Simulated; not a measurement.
# C5H12OS at 2 levels of theory: results, times and hardware

C5H12OS (SMILES CCCOCCS) has 19 atoms, and is taken here as neutral and with spin multiplicity 1. A run at the r²SCAN-D4/def2-SVP level (162 basis functions) finished in 2.4 s, on 4 threads of an Arm Neoverse V1. Every run below took under ten seconds.

Neighbour distances include: C–S 1.82 Å, C–O 1.41 Å, C–C 1.52 to 1.53 Å, S–H 1.33 Å. Single points, run with an electronic-structure code. Each run used 4 threads of an Arm Neoverse V1.
- r²SCAN-D4 (def2-SVP, 162 functions; no search from other starts): 2.4 s; energy −670.64306 hartree
- HF (STO-3G, 51 functions): 0.24 s; energy −661.04515 hartree

No cost ratio is given, since the runs differ in settings.

The r²SCAN-D4/def2-SVP run was launched with `dft run input.yaml --threads 4 --pin off --max-ram 7830MiB --events-out events.jsonl --progress --plain --runs-dir runs`.

Each time is the wall time of a single run on a host shared with other jobs, which makes it rough. The times of the program are those of a development build of December 2026. Unless noted, its times include a search for a lower state from other starts. Results belong to these settings; their convergence is not shown here.
